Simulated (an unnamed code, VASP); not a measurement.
# The cost of calculations on Si11O24

The system is a supercell of composition Si11O24 with a charge of −4 per cell. A run at the HSE06 level (35 atoms, 1×1×1 shifted k mesh) took 10 s in the unnamed code, on one NVIDIA H100 GPU and 2 threads of an AMD EPYC 7R13 (Zen 3), building on an earlier run.

Cell: 35 atoms, edges of 7.454, 7.454 and 10.042 Å, angles of 70.3°, 70.3° and 71.4°, 13.75 Å³ per atom. Single points with forces, computed with the unnamed code. Settings: a 1×1×1 shifted k mesh; no spin polarisation. Each run used one NVIDIA H100 GPU and 2 threads of an AMD EPYC 7R13 (Zen 3).
- PBE (plane waves to 550 eV with PAW (an earlier set)): 12 s; gap 3.95 eV, largest force 0.027 eV/Å
- r²SCAN (plane waves to 500 eV with PAW (an earlier set)): 5.6 s; gap 4.49 eV, largest force 0.636 eV/Å
- HSE06 (plane waves to 420 eV with PAW (an earlier set); started from an earlier run; also populations and analysis of states): 10 s; gap 5.61 eV, largest force 0.881 eV/Å

No ratio to PBE is drawn for r²SCAN or HSE06, since the runs differ in settings.

The cell is the same as above. Single points with forces and stress, run with VASP 6.6.1. Settings: a 1×1×1 shifted k mesh; no spin polarisation; symmetry off. Hardware for each run: 1 MPI rank on an Intel Xeon.
- PBE (plane waves to 520 eV with PAW (O, Si)): largest force 0.167 eV/Å
- r²SCAN (plane waves to 580 eV with PAW (O, Si)): largest force 0.488 eV/Å
- HSE06 (plane waves to 520 eV with PAW (O, Si); PRECFOCK = Fast; also fields on a grid): largest force 0.727 eV/Å

r²SCAN and HSE06 include a first step with PBE.

Each step of the HSE06 (VASP) run was launched with `mpirun -np 1 vasp_std > vasp.out`.

Each time is the wall time of a single run on a shared host, where other jobs can slow it. Other jobs may have used the GPU too. The times of the unnamed code are those of a development build of December 2026. Gaps lie between the cell's highest filled and lowest empty level on the k mesh. The 1×1×1 mesh is coarse, and a denser one would cost more. Results belong to these settings; their convergence is not shown here.
